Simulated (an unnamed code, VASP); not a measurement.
# How long does HSE06 take for Al3As2N?

The system is a crystal of composition Al3As2N. A run at the HSE06 level (6 atoms, 6×6×2 k mesh) finished in 70 s in the unnamed code, on 4 threads of an Arm Neoverse V2.

Cell: 6 atoms, space group P3m1, edges of 3.717, 3.717 and 9.197 Å, angles of 90°, 90° and 120°, 18.34 Å³ per atom. Single points with forces and stress, computed with the unnamed code. Settings: a 6×6×2 k mesh; no spin polarisation.

| Method | Basis | Gap (eV) | Pressure (GPa) | Largest force (eV/Å) | Wall time | Hardware | Notes |
| --- | --- | --- | --- | --- | --- | --- | --- |
| PBE | PAW, 420 eV | none | 2.5 | 0.213 | 1.1 s | 4 threads, Arm Neoverse V2 |  |
| r²SCAN | PAW, 500 eV | none | 0.1 | 0.088 | 6.2 s | 2 threads, Arm Neoverse V1 |  |
| HSE06 | PAW, 420 eV | none | 0.0 | 0.159 | 70 s | 4 threads, Arm Neoverse V2 | also bands on a path and fields on a grid |

No ratio to PBE is drawn for r²SCAN or HSE06, since the runs differ in hardware or settings.

Starting cell: 6 atoms, space group P3m1, edges of 3.745, 3.745 and 9.287 Å, angles of 90°, 90° and 120°, 18.80 Å³ per atom. Relaxation of cell and atoms, computed with VASP 6.6.1. Settings: plane waves to 660 eV with PAW (Al, As, N); a 12×12×4 k mesh; no spin polarisation. r²SCAN result: relaxed volume 18.32 Å³/atom, no gap.

r²SCAN includes a first relaxation with PBE.

The HSE06 run was launched with `dft run input.yaml --threads 4 --pin off --max-ram 6451MiB --backend cpu --events-out ev --progress --plain --runs-dir out`.

Each time is the wall time of a single run on a host shared with other jobs, which makes it rough. The times of the unnamed code are those of a development build of December 2026. Results belong to these settings; their convergence is not shown here.
